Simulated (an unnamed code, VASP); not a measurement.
How long does HSE06 take for AlSi16O32?

The system is a supercell of composition AlSi16O32. A run at the HSE06 level (49 atoms, 1×1×1 k mesh) took 63 s in the unnamed code, on 8 threads of an Arm Neoverse V2, building on an earlier run.

Cell: 49 atoms, edges of 10.098 Å, angles of 119.6°, 119.6° and 90.7°, 14.95 Å³ per atom. Single points with forces, run with the unnamed code. Settings: a 1×1×1 k mesh; spin-polarised; total moment held.

Method  Basis                         Gap (eV)  Largest force (eV/Å)  Net moment (μB)  Wall time  Hardware                                            Notes
PBE     PAW (an earlier set), 420 eV  1.03      0.031                 1.00             2.5 s      8 threads, Arm Neoverse V2                          started from an earlier run
r²SCAN  PAW (an earlier set), 500 eV  1.58      0.351                 1.00             15 s       8 threads, Arm Neoverse V2
HSE06   PAW (an earlier set), 420 eV  2.04      0.423                 1.00             63 s       8 threads, Arm Neoverse V2                          started from an earlier run; also populations, field gradients and analysis of states
HSE06   PAW (an earlier set), 420 eV  2.04      0.423                 1.00             28 s       1 × NVIDIA H100 + 2 threads, AMD EPYC 7R13 (Zen 3)  started from an earlier run; also populations, field gradients and analysis of states

No ratio to PBE is drawn for r²SCAN, HSE06 (CPU) or HSE06 (GPU), since the runs differ in hardware or settings. From PBE to HSE06 (CPU) the gap goes from 1.03 to 2.04 eV.

The cell is the same as above. Single points with forces, stress and populations, computed with VASP 6.6.1. Settings: a 1×1×1 k mesh; spin-polarised; total moment held.

Method  Basis                    Pressure (GPa)  Largest force (eV/Å)  Net moment (μB)  Hardware                                              Notes
PBE     PAW (Al, O, Si), 520 eV  0.5             0.040                 1.00             1 MPI rank, Intel Xeon
r²SCAN  PAW (Al, O, Si), 580 eV  −4.0            0.351                 1.00             1 MPI rank, AMD EPYC (Zen 5)
HSE06   PAW (Al, O, Si), 520 eV  −4.2            0.440                 1.00             1 × NVIDIA H100 + 4 MPI ranks, AMD EPYC 7R13 (Zen 3)  PRECFOCK = Fast; also field gradients

The HSE06 (unnamed code, CPU) run was launched with:
    dft run input.yaml --threads 8 --pin off --max-ram 19783MiB --backend cpu --events-out ev --progress --plain --runs-dir out

Each time is the wall time of a single run on a host shared with other jobs, which makes it rough. Other jobs may have used the GPU too. The unnamed code was a development build of December 2026, and later builds may differ in speed. With spin, its times can include a search for a lower state. Gaps lie between the cell's highest filled and lowest empty level on the k mesh. The 1×1×1 mesh is coarse, and a denser one would cost more. Results belong to these settings; their convergence is not shown here.
